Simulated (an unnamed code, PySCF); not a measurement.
C4H6O4S: results and run times by method

C4H6O4S (SMILES C=C(C(=O)O)S(C)(=O)=O) has 15 atoms, and is taken here as neutral and with spin multiplicity 1. A run at the CCSD(T)/def2-SVP level (160 basis functions) needed 29 s in the unnamed code, on 4 threads of an AMD EPYC 9R45 (Zen 5).

Neighbour distances include: S–O 1.48 Å, C–S 1.81 to 1.83 Å, C–O 1.22 to 1.35 Å, C–C 1.34 to 1.50 Å. Single points, run with the unnamed code. Hardware for each run: 4 threads of an AMD EPYC 9R45 (Zen 5).

Method   Basis                       Energy (hartree)  Correlation energy (hartree)  Wall time  Notes
MP2      def2-TZVPP (374 functions)  −853.87278        −1.77828                      7.8 s      13 frozen orbitals
CCSD(T)  def2-SVP (160 functions)    −852.86529        −1.50641                      29 s       13 frozen orbitals

No cost ratio is given, since the runs differ in settings.

Another geometry was used too. Neighbour distances include: S–O 1.43 to 1.44 Å, C–S 1.81 to 1.82 Å, C–O 1.20 to 1.33 Å, C–C 1.32 to 1.48 Å. TDDFT calculation with polarisability, computed with PySCF 2.14.0 (with in-house routines). Settings: def2-SVPD (247 functions); density fitting; PBE0 (6 singlets and 2 triplets). Result: lowest singlet excitation 4.93 eV, HOMO–LUMO gap 6.38 eV.

Another geometry was used too. Neighbour distances include: S–O 1.43 to 1.44 Å, C–S 1.81 to 1.82 Å, C–O 1.20 to 1.34 Å, C–C 1.32 to 1.48 Å. Single point, run with the unnamed code. Settings: def2-SVP (160 functions); no search from other starts. r²SCAN-D4 took 0.94 s on 4 threads of an AMD EPYC 9R45 (Zen 5). Result: energy −854.32116 hartree.

The CCSD(T)/def2-SVP run was launched with:
    dft run input.yaml --threads 4 --pin off --max-ram 7830MiB --events-out events.jsonl --progress --plain --runs-dir runs

Times are wall-clock times, each measured once on a shared host, where other jobs can slow it. The unnamed code was a development build of December 2026, and later builds may differ in speed. Unless noted, its times include a search for a lower state from other starts. The results hold for the settings shown, and need not be converged.
